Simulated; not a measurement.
The cost of calculations on B3H4

B3H4 has 7 atoms, and is taken here with a charge of +1 and with spin multiplicity 1. A run at the CCSD(T)/def2-TZVPP level (149 basis functions) finished in 7.8 s, on 2 threads of an Arm Neoverse V1. Every run below took under ten seconds.

Neighbour distances: B–B 1.49 to 1.56 Å, B–H 1.17 to 1.27 Å. Single points, computed with an electronic-structure code. Each one ran with 2 threads of an Arm Neoverse V1.

Method   Basis                       Energy (hartree)  Correlation energy (hartree)  HOMO–LUMO gap (eV)  Wall time  Notes
PBE0     def2-TZVPD (147 functions)  −76.43407         –                             4.85                2.0 s      also forces
CCSD(T)  def2-TZVPP (149 functions)  −76.33218         −0.33137                      –                   7.8 s      3 frozen orbitals

No cost ratio is given, since the runs differ in settings.

The CCSD(T)/def2-TZVPP run was launched with:
    dft run input.yaml --threads 2 --pin off --max-ram 4350MiB --events-out events.jsonl --progress --plain --runs-dir runs

Each time is the wall time of a single run on a host shared with other jobs, which makes it rough. The times of the program are those of a development build of December 2026. Unless noted, its times include a search for a lower state from other starts. The results hold for the settings shown, and need not be converged.
